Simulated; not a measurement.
# AlO2 at 14 levels of theory: results, times and hardware

AlO2 has 3 atoms, and is taken here with a charge of +1 and with spin multiplicity 1. A run at the CCSDT(Q)/cc-pVTZ level (94 basis functions) needed 16 s, on one NVIDIA H100 GPU and 2 threads of an AMD EPYC 7R13 (Zen 3). Every run below took under five minutes.

Neighbour distances: Al–O 1.73 Å, O–O 1.29 Å. Single points, run with an electronic-structure code.

| Method | Basis | Energy (hartree) | Correlation energy (hartree) | HOMO–LUMO gap (eV) | Wall time | Hardware | Notes |
| --- | --- | --- | --- | --- | --- | --- | --- |
| BLYP | def2-QZVPP (184 functions) | −392.48615 | – | – | 18 s | 1 thread, Arm Neoverse V2 |  |
| PBE | def2-QZVPP (184 functions) | −392.19476 | – | – | 18 s | 1 thread, Arm Neoverse V2 |  |
| B97M-V | def2-QZVPP (184 functions) | −392.35132 | – | – | 58 s | 1 thread, Arm Neoverse V2 |  |
| r²SCAN | def2-QZVPP (184 functions) | −392.35736 | – | – | 37 s | 1 thread, Arm Neoverse V2 |  |
| HF | def2-TZVPP (104 functions) | −391.29234 | – | – | 14 s | 1 thread, AMD EPYC 7R13 (Zen 3) | unrestricted |
| B3LYP | def2-QZVPP (184 functions) | −392.47741 | – | – | 22 s | 1 thread, Arm Neoverse V2 |  |
| PBE0 | def2-QZVPP (184 functions) | −392.17594 | – | 1.22 | 17 s | 1 thread, Arm Neoverse V2 |  |
| ωB97M-V | def2-QZVPP (184 functions) | −392.40030 | – | 4.85 | 39 s | 1 thread, Arm Neoverse V2 |  |
| B2PLYP | def2-QZVPP (184 functions) | −392.26224 | – | – | 20 s | 1 thread, Arm Neoverse V2 | 7 frozen orbitals |
| MP2 | 6-31G (31 functions) | −391.35494 | −0.30459 | – | 0.45 s | 1 thread, Arm Neoverse V1 | 7 frozen orbitals |
| RPA@PBE | cc-pVTZ (94 functions) | −392.01440 | −0.81445 | – | 21 s | 1 thread, AMD EPYC 7R13 (Zen 3) | 7 frozen orbitals; unrestricted |
| SC-NEVPT2(14,8) | STO-3G (19 functions) | −386.56951 | – | – | 0.57 s | 1 thread, Arm Neoverse V1 |  |
| CCSD(T) | def2-QZVPP (184 functions) | −391.79796 | −0.59189 | – | 93 s | 1 thread, Arm Neoverse V2 | 7 frozen orbitals |
| CCSDT(Q) | cc-pVTZ (94 functions) | −391.75941 | −0.57095 | – | 16 s | 1 × NVIDIA H100 + 2 threads, AMD EPYC 7R13 (Zen 3) | 7 frozen orbitals |

At the same numerical settings on the same kind of machine, ωB97M-V/def2-QZVPP took about 2.1 times as long as PBE/def2-QZVPP, B2PLYP/def2-QZVPP about 1.1 times and CCSD(T)/def2-QZVPP about 5.1 times. No ratio to PBE/def2-QZVPP is drawn for some of the others, since the runs differ in hardware and settings. ⟨S²⟩ of the unrestricted determinant reaches 1.01, against 0.00 for a pure spin state.

The CCSDT(Q)/cc-pVTZ run was launched with `dft run in.yaml --threads 2 --pin off --events-out ev --progress --plain --max-ram 23808MiB --backend cuda --devices 0, --max-vram 18GiB`.

Times are wall-clock times, each measured once on a shared host, where other jobs can slow it. Other jobs may have used the GPU too. The program was a development build of December 2026, and later builds may differ in speed. Unless noted, its times include a search for a lower state from other starts. Results belong to these settings; their convergence is not shown here.
